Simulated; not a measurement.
# What PBE and r²SCAN cost for Be3Co

The system is a crystal of composition Be3Co. A relaxation of cell and atoms at the r²SCAN level (4 atoms, 20×20×20 k mesh) finished in 2.1 min, on 4 threads of an Arm Neoverse V2. Every run below took under five minutes.

Starting cell: 4 atoms, space group I4/mmm, edges of 4.122 Å, angles of 135.9°, 135.9° and 64.1°, 8.35 Å³ per atom. Relaxations of cell and atoms, run with an electronic-structure code. Settings: a 20×20×20 k mesh.

| Method | Basis | Relaxed volume (Å³/atom) | Gap (eV) | Net moment (μB) | Wall time | Hardware | Notes |
| --- | --- | --- | --- | --- | --- | --- | --- |
| PBE-D3(BJ) | PAW, 420 eV | 7.91 | none | – | 94 s | 1 thread, Arm Neoverse V2 | no spin polarisation |
| r²SCAN | PAW, 500 eV | 8.32 | none | 1.00 | 2.1 min | 4 threads, Arm Neoverse V2 | spin-polarised; also populations |

No cost ratio is given, since the runs differ in hardware and settings.

The r²SCAN run was launched with `dft run input.yaml --threads 4 --pin off --max-ram 8192MiB --backend cpu --events-out ev --progress --plain --runs-dir out`.

Times are wall-clock times, each measured once on a shared host, where other jobs can slow it. The times of the program are those of a development build of December 2026. With spin, its times can include a search for a lower state. Some runs may not have reached the lowest state. Results belong to these settings; their convergence is not shown here.
